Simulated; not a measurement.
# V2PbS3 at 2 levels of theory: results, times and hardware

The system is a crystal of composition V2PbS3. A run at the r²SCAN level (6 atoms, 8×8×4 k mesh) finished in 57 s, on 1 thread of an AMD EPYC 9R45 (Zen 5). Every run below took under five minutes.

Cell: 6 atoms, space group P-4m2, edges of 3.790, 3.790 and 8.419 Å, angles of 90°, 20.16 Å³ per atom. Single points with forces, stress and populations, run with an electronic-structure code. Settings: an 8×8×4 k mesh; spin-polarised. Each one ran with 1 thread of an AMD EPYC 9R45 (Zen 5).

| Method | Basis | Gap (eV) | Pressure (GPa) | Largest force (eV/Å) | Net moment (μB) | Wall time | Notes |
| --- | --- | --- | --- | --- | --- | --- | --- |
| PBE | PAW, 420 eV | none | 0.0 | 0.001 | 5.43 | 85 s | also bands on a path, DOS and Bader charges |
| r²SCAN | PAW, 500 eV | none | 1.6 | 0.440 | 5.95 | 57 s |  |

No cost ratio is given, since the runs differ in settings.

The r²SCAN run was launched with `dft run input.yaml --threads 1 --pin off --max-ram 2560MiB --backend cpu --events-out ev --progress --plain --runs-dir out`.

Times are wall-clock times, each measured once on a shared host, where other jobs can slow it. The times of the program are those of a development build of December 2026. With spin, its times can include a search for a lower state. Some runs may not have reached the lowest state. Results belong to these settings; their convergence is not shown here.
